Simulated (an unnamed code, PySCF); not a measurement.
# How long does B97-2 take for C5H7F3?

C5H7F3 (SMILES FCC(F)(F)C1CC1) has 15 atoms, and is taken here as neutral and with spin multiplicity 1. An NMR calculation at the B97-2/pcSseg-1 level (171 basis functions) finished in 58 s in PySCF, on 1 thread of an Intel Xeon at 2.5 GHz.

Neighbour distances: C–F 1.36 to 1.37 Å, C–C 1.50 to 1.54 Å, C–H 1.08 to 1.09 Å. Single points, computed with the unnamed code. Each run used 4 threads of an Arm Neoverse V1.

| Method | Basis | Energy (hartree) | Notes |
| --- | --- | --- | --- |
| r²SCAN-D4 | def2-SVP (147 functions) | −493.62786 | no search from other starts |
| HF | STO-3G (47 functions) | −485.18444 |  |

Another geometry was used too. Neighbour distances: C–F 1.36 to 1.37 Å, C–C 1.50 to 1.52 Å, C–H 1.09 to 1.10 Å. NMR calculation, computed with PySCF 2.14.0 (with in-house routines). Settings: pcSseg-1 (171 functions); density fitting. B97-2 took 58 s on 1 thread of an Intel Xeon at 2.5 GHz. Result: mean C shielding 138.9 ppm, mean H shielding 29.55 ppm, HOMO–LUMO gap 9.99 eV.

The r²SCAN-D4/def2-SVP run was launched with `dft run input.yaml --threads 4 --pin off --max-ram 7830MiB --events-out events.jsonl --progress --plain --runs-dir runs`.

Each time is the wall time of a single run on a shared host, where other jobs can slow it. The results hold for the settings shown, and need not be converged.
